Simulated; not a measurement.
The cost of calculations on GaAlBH

GaAlBH has 4 atoms, and is taken here with a charge of +1 and with spin multiplicity 2. A run at the CCSDT(Q)/cc-pVDZ level (64 basis functions) took 3.5 min, on 1 thread of an Arm Neoverse N1. Every run below took under five minutes.

Neighbour distances: Ga–Al 2.71 Å, Ga–B 2.24 Å, Ga–H 1.61 Å. Single points, computed with an electronic-structure code. Settings: cc-pVDZ (64 functions). Each one ran with 1 thread of an Arm Neoverse N1.

Method     Energy (hartree)  Correlation energy (hartree)  Wall time  Notes
PBE        −2191.78613       –                             37 s       unrestricted
r²SCAN     −2192.18934       –                             2.1 min    unrestricted; also forces
HF         −2190.01056       –                             18 s       unrestricted
B3LYP      −2192.33325       –                             21 s       unrestricted
CAM-B3LYP  −2192.34773       –                             13 s       unrestricted
ωB97M-V    −2192.12744       –                             90 s       unrestricted; also forces
B2PLYP     −2191.69016       –                             19 s       20 frozen orbitals; unrestricted
RPA@PBE    −2190.28950       −0.32548                      37 s       20 frozen orbitals; unrestricted
CCSD(T)    −2190.19095       −0.19242                      89 s       20 frozen orbitals; restricted open-shell; also forces
CCSDT(Q)   −2190.19387       −0.18331                      3.5 min    20 frozen orbitals; unrestricted

No ratio to PBE is drawn for the higher levels, because of different settings or searches for a lower state. ⟨S²⟩ of the unrestricted determinant reaches 1.20, against 0.75 for a pure spin state. The T1 diagnostic reaches 0.083, so coupled cluster is less dependable here than usual.

The CCSDT(Q) run was launched with:
    dft run in.yaml --threads 1 --pin off --events-out ev --progress --plain --max-ram 2393MiB

Times are wall-clock times, each measured once on a host shared with other jobs, which makes it rough. The program was a development build of December 2026, and later builds may differ in speed. Unless noted, its times include a search for a lower state from other starts. The results hold for the settings shown, and need not be converged.
